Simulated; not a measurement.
# How long does CCSD(T) take for C5H5NOSi?

C5H5NOSi (SMILES N#CC1=CC=C[SiH]1O) has 13 atoms, and is taken here as neutral and with spin multiplicity 1. A run at the CCSD(T)/def2-SVP level (141 basis functions) took 17 s, on 2 threads of an Intel Xeon 6975P-C (Granite Rapids). Every run below took under a minute.

Neighbour distances include: Si–O 1.66 Å, Si–C 1.87 to 1.90 Å, C–N 1.16 Å, C–C 1.35 to 1.48 Å. Single points, run with an electronic-structure code. Each one ran with 2 threads of an Intel Xeon 6975P-C (Granite Rapids).

| Method | Basis | Energy (hartree) | Correlation energy (hartree) | Wall time | Notes |
| --- | --- | --- | --- | --- | --- |
| MP2 | def2-TZVPP (329 functions) | −611.95533 | −1.30728 | 15 s | 12 frozen orbitals |
| CCSD(T) | def2-SVP (141 functions) | −611.31962 | −1.15388 | 17 s | 12 frozen orbitals |

No cost ratio is given, since the runs differ in settings.

Another geometry was used too. Neighbour distances include: Si–O 1.62 Å, Si–C 1.89 to 1.90 Å, C–N 1.15 Å, C–C 1.34 to 1.45 Å. Single point, computed with an electronic-structure code. Settings: def2-SVP (141 functions); no search from other starts. r²SCAN-D4 took 1.8 s on 2 threads of an Intel Xeon 6975P-C (Granite Rapids). Result: energy −612.45783 hartree, HOMO–LUMO gap 2.96 eV.

The CCSD(T)/def2-SVP run was launched with `dft run input.yaml --threads 2 --pin off --max-ram 5220MiB --events-out events.jsonl --progress --plain --runs-dir runs`.

Each time is the wall time of a single run on a host shared with other jobs, which makes it rough. The times of the program are those of a development build of December 2026. Unless noted, its times include a search for a lower state from other starts. Results belong to these settings; their convergence is not shown here.
